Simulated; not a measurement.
# What HF and r²SCAN cost for C6H6FN

C6H6FN (SMILES Cc1ccncc1F) has 14 atoms, and is taken here as neutral and with spin multiplicity 1. A run at the r²SCAN-D4/def2-SVP level (142 basis functions) needed 2.0 s, on 2 threads of an Intel Xeon at 2.7 GHz.

Neighbour distances: C–F 1.35 Å, C–N 1.32 Å, C–C 1.38 to 1.49 Å, C–H 1.08 to 1.09 Å. Single points, computed with an electronic-structure code. Hardware for each run: 2 threads of an Intel Xeon at 2.7 GHz.

| Method | Basis | Energy (hartree) | HOMO–LUMO gap (eV) | Wall time | Notes |
| --- | --- | --- | --- | --- | --- |
| r²SCAN-D4 | def2-SVP (142 functions) | −386.34343 | 4.60 | 2.0 s | no search from other starts |
| HF | STO-3G (46 functions) | −379.67806 | – | 0.34 s |  |

No ratio is drawn from the two times, since the runs differ in settings.

The r²SCAN-D4/def2-SVP run was launched with `dft run input.yaml --threads 2 --pin off --max-ram 5220MiB --events-out events.jsonl --progress --plain --runs-dir runs`.

Each time is the wall time of a single run on a host shared with other jobs, which makes it rough. The program was a development build of December 2026, and later builds may differ in speed. Unless noted, its times include a search for a lower state from other starts. Results belong to these settings; their convergence is not shown here.
